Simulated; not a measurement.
# C5H4O: results and run times by method

C5H4O (SMILES C#CC(=O)C=C) has 10 atoms, and is taken here as neutral and with spin multiplicity 1. A run at the r²SCAN-D4/def2-SVP level (104 basis functions) took 1.5 s, on 2 threads of an Arm Neoverse V2. Every run below took under ten seconds.

Neighbour distances: C–O 1.21 Å, C–C 1.20 to 1.48 Å, C–H 1.05 to 1.08 Å. Single points, run with an electronic-structure code. Each run used 2 threads of an Arm Neoverse V2.

| Method | Basis | Energy (hartree) | Wall time | Notes |
| --- | --- | --- | --- | --- |
| r²SCAN-D4 | def2-SVP (104 functions) | −267.69620 | 1.5 s | no search from other starts |
| HF | STO-3G (34 functions) | −263.02570 | 0.12 s |  |

No ratio is drawn from the two times, since the runs differ in settings.

The r²SCAN-D4/def2-SVP run was launched with `dft run input.yaml --threads 2 --pin off --max-ram 4350MiB --events-out events.jsonl --progress --plain --runs-dir runs`.

Each time is the wall time of a single run on a host shared with other jobs, which makes it rough. The times of the program are those of a development build of December 2026. Unless noted, its times include a search for a lower state from other starts. The results hold for the settings shown, and need not be converged.
